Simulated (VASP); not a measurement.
# The cost of calculations on VIrB3

The system is a crystal of composition VIrB3. A run at the r²SCAN level (10 atoms, 6×6×6 k mesh) needed 5.4 min in VASP, with 1 MPI rank on an Intel Xeon (Emerald Rapids). Every run below took under ten minutes.

Cell: 10 atoms, space group Cmcm, edges of 3.092, 9.057 and 3.031 Å, angles of 90°, 90° and 80.2°, 8.36 Å³ per atom. Single points with forces and stress, computed with VASP 6.6.1. Settings: a 6×6×6 k mesh; no spin polarisation. Each one ran with 1 MPI rank on an Intel Xeon (Emerald Rapids).
- LDA (plane waves to 500 eV with PAW (B, Ir, V_sv)): 1.7 min; no gap, pressure 50.4 GPa, largest force 11.007 eV/Å
- r²SCAN (plane waves to 550 eV with PAW (B, Ir, V_sv)): 5.4 min; no gap, pressure 62.1 GPa, largest force 11.305 eV/Å

No ratio is drawn from the two times, since the runs differ in settings. The forces show that the atoms are well away from equilibrium. The time of r²SCAN includes a first step with PBE, which took 1.9 min.

Each step of the r²SCAN run was launched with `mpirun -np 1 vasp_std > vasp.out`.

Times are wall-clock times, each measured once on a host shared with other jobs, which makes it rough. Results belong to these settings; their convergence is not shown here.
